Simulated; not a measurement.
# Timings for Ga2H4F2: LDA, CCSD(T) and more

Ga2H4F2 has 8 atoms, and is taken here as neutral and with spin multiplicity 1. A run at the CCSD(T)/def2-TZVPP level (214 basis functions) needed 2.6 min, on 4 threads of an Arm Neoverse V1. Every run below took under five minutes.

Neighbour distances: Ga–Ga 2.99 Å, Ga–F 1.94 Å, Ga–H 1.55 Å. Single points, computed with an electronic-structure code. Each run used 4 threads of an Arm Neoverse V1.

| Method | Basis | Energy (hartree) | Correlation energy (hartree) | HOMO–LUMO gap (eV) | Wall time | Notes |
| --- | --- | --- | --- | --- | --- | --- |
| LDA | def2-TZVPP (214 functions) | −4044.63782 | – | 5.58 | 1.1 s |  |
| BLYP-D4 | def2-TZVPP (214 functions) | −4052.12638 | – | 5.79 | 2.1 s |  |
| B97M-V | def2-TZVPP (214 functions) | −4051.20004 | – | 6.37 | 8.0 s |  |
| r²SCAN-D4 | def2-TZVPP (214 functions) | −4051.90225 | – | 6.56 | 4.6 s | also forces |
| HSE06-D4 | def2-TZVPP (214 functions) | −4051.29021 | – | 7.21 | 3.5 s |  |
| LC-ωPBE | def2-TZVPP (214 functions) | −4051.40081 | – | 12.83 | 2.4 s |  |
| PBE0-D4 | def2-TZVPP (214 functions) | −4051.30049 | – | 7.98 | 3.2 s |  |
| PBE-QIDH | def2-TZVPP (214 functions) | −4050.60739 | – | – | 5.5 s | 20 frozen orbitals |
| MP2 | def2-QZVPP (412 functions) | −4049.52636 | −1.52155 | – | 19 s | 20 frozen orbitals |
| RPA@PBE | def2-TZVPP (214 functions) | −4049.33601 | −1.51702 | – | 4.6 s | 20 frozen orbitals |
| CCSD(T) | def2-TZVPP (214 functions) | −4048.93326 | −1.01958 | – | 2.6 min | 20 frozen orbitals |

On like hardware and at like settings, PBE-QIDH/def2-TZVPP took about 5.0 times as long as LDA/def2-TZVPP, RPA@PBE/def2-TZVPP about 4.2 times and CCSD(T)/def2-TZVPP about 140 times. No ratio to LDA/def2-TZVPP is drawn for r²SCAN-D4/def2-TZVPP or MP2/def2-QZVPP, since the runs differ in settings.

The CCSD(T)/def2-TZVPP run was launched with `dft run in.yaml --threads 4 --pin off --events-out ev --progress --plain --max-ram 10444MiB`.

Times are wall-clock times, each measured once on a shared host, where other jobs can slow it. The program was a development build of December 2026, and later builds may differ in speed. Unless noted, its times include a search for a lower state from other starts. Results belong to these settings; their convergence is not shown here.
